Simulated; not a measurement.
# What PBE and MP2 cost for Al3As4

Al3As4 has 7 atoms, and is taken here as neutral and with spin multiplicity 2. A run at the MP2/def2-TZVP level (303 basis functions) finished in 83 s, on 4 threads of an Arm Neoverse V1, building on an earlier run.

Neighbour distances: As–As 2.53 Å, Al–As 2.42 to 2.89 Å, Al–Al 2.69 to 2.80 Å. Single points, run with an electronic-structure code. Settings: unrestricted; no search from other starts. Hardware for each run: 4 threads of an Arm Neoverse V1.
- PBE-D4 (def2-TZVP, 303 functions; started from an earlier run): 20 s; energy −9669.29546 hartree
- r²SCAN-D4 (def2-TZVP, 303 functions; started from an earlier run; also forces): 60 s; energy −9670.89720 hartree, dipole 1.12 D
- HF (def2-TZVP, 303 functions; started from an earlier run): 75 s; energy −9662.68634 hartree
- B3LYP-D4 (6-31G, 147 functions): 14 s; energy −9669.63024 hartree
- PBE0-D4 (def2-TZVP, 303 functions; started from an earlier run): 46 s; energy −9669.59939 hartree
- MP2 (def2-TZVP, 303 functions; 51 frozen orbitals; started from an earlier run): 83 s; energy −9663.95583 hartree, correlation energy −1.26948 hartree

No ratio to PBE-D4/def2-TZVP is drawn for the higher levels, because of different settings or a start from an earlier run.

The MP2/def2-TZVP run was launched with `dft run in.yaml --threads 4 --pin off --events-out ev --progress --plain --max-ram 6963MiB`.

Times are wall-clock times, each measured once on a shared host, where other jobs can slow it. The program was a development build of December 2026, and later builds may differ in speed. The results hold for the settings shown, and need not be converged.
